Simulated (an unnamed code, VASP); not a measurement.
# CaC2: results and run times by method

The system is a crystal of composition CaC2. A relaxation of cell and atoms at the r²SCAN+rVV10 level (3 atoms, 12×12×6 k mesh) finished in 10 min in VASP, with 1 MPI rank on an AMD EPYC (Zen 5).

Starting cell: 3 atoms, space group P6/mmm, edges of 2.748, 2.748 and 4.115 Å, angles of 90°, 90° and 120°, 8.97 Å³ per atom. Relaxation of cell and atoms, computed with VASP 6.6.1. Settings: plane waves to 660 eV with PAW (C, Ca_sv); a 12×12×6 k mesh; no spin polarisation. r²SCAN+rVV10 took 10 min with 1 MPI rank on an AMD EPYC (Zen 5). Result: relaxed volume 9.16 Å³/atom, no gap.

The time of r²SCAN+rVV10 includes a first relaxation with PBE, which took 2.0 min.

Starting cell: 6 atoms, space group P1, edges of 5.557, 2.795 and 4.050 Å, angles of 90.5°, 89.2° and 120.5°, 9.04 Å³ per atom. Relaxation of cell and atoms, computed with the unnamed code. Further output: fields on a grid. Settings: plane waves to 420 eV with PAW; an 8×8×4 k mesh; no spin polarisation; PBEsol. Result: relaxed volume 9.00 Å³/atom, no gap.

Each step of the r²SCAN+rVV10 run was launched with `mpirun -np 1 vasp_std > vasp.out`.

Each time is the wall time of a single run on a host shared with other jobs, which makes it rough. The unnamed code was a development build of December 2026. Results belong to these settings; their convergence is not shown here.
